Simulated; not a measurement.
# The cost of calculations on C24H8N16Ni

C24H8N16Ni has 49 atoms, and is taken here with a charge of +1 and with spin multiplicity 2. A run at the PBE0-D4/def2-TZVP level (1333 basis functions) finished in 70 s, on one NVIDIA H100 GPU and 4 threads of an AMD EPYC 7R13 (Zen 3). Every run below took under five minutes.

Neighbour distances: Ni–N 1.91 Å, C–N 1.31 to 1.38 Å, C–C 1.40 to 1.46 Å, C–H 1.10 Å. Single points, run with an electronic-structure code. Settings: def2-TZVP (1333 functions); unrestricted; no search from other starts; density fitting. Hardware for each run: one NVIDIA H100 GPU and 4 threads of an AMD EPYC 7R13 (Zen 3).

| Method | Energy (hartree) | Wall time | Notes |
| --- | --- | --- | --- |
| PBE-D4 | −3302.07346 | 38 s | started from an earlier run |
| r²SCAN-D4 | −3303.34022 | 32 s | started from an earlier run |
| PBE0-D4 | −3302.03648 | 70 s |  |

No ratio to PBE-D4 is drawn for r²SCAN-D4 or PBE0-D4, because of different settings or a start from an earlier run. ⟨S²⟩ of the unrestricted determinant reaches 0.91, against 0.75 for a pure spin state. A busy host probably lengthened the run of PBE0-D4.

The PBE0-D4 run was launched with `dft run in.yaml --threads 4 --pin off --events-out ev --progress --plain --max-ram 66560MiB --backend cuda --devices 0, --max-vram 37GiB`.

Times are wall-clock times, each measured once on a shared host, where other jobs can slow it. Other jobs may have used the GPU too. The times of the program are those of a development build of December 2026. The results hold for the settings shown, and need not be converged.
